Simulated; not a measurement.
# The cost of calculations on CH3MgO

CH3MgO has 6 atoms, and is taken here as neutral and with spin multiplicity 2. A run at the CCSD(T)/def2-TZVPP level (136 basis functions) finished in 2.4 min, on 2 threads of an Arm Neoverse V1. Every run below took under ten minutes.

Neighbour distances: Mg–O 1.87 Å, Mg–C 2.07 Å, C–H 1.09 Å. Single points, computed with an electronic-structure code. Settings: def2-TZVPP (136 functions); unrestricted. Hardware for each run: 2 threads of an Arm Neoverse V1.
- PBE-D4: 1.7 min; energy −314.93938 hartree
- r²SCAN-D4: 1.9 min; energy −315.11374 hartree
- B3LYP-D4: 96 s; energy −315.23464 hartree
- PBE0-D4: 39 s; energy −314.96573 hartree
- ωB97M-V: 7.4 min; energy −315.14399 hartree
- CCSD(T) (3 frozen orbitals): 2.4 min; energy −314.72526 hartree, correlation energy −0.61989 hartree

No ratio to PBE-D4 is drawn for the higher levels, because of different settings or searches for a lower state.

The CCSD(T) run was launched with `dft run in.yaml --threads 2 --pin off --events-out ev --progress --plain --max-ram 4352MiB`.

Each time is the wall time of a single run on a host shared with other jobs, which makes it rough. The times of the program are those of a development build of December 2026. Unless noted, its times include a search for a lower state from other starts. Results belong to these settings; their convergence is not shown here.
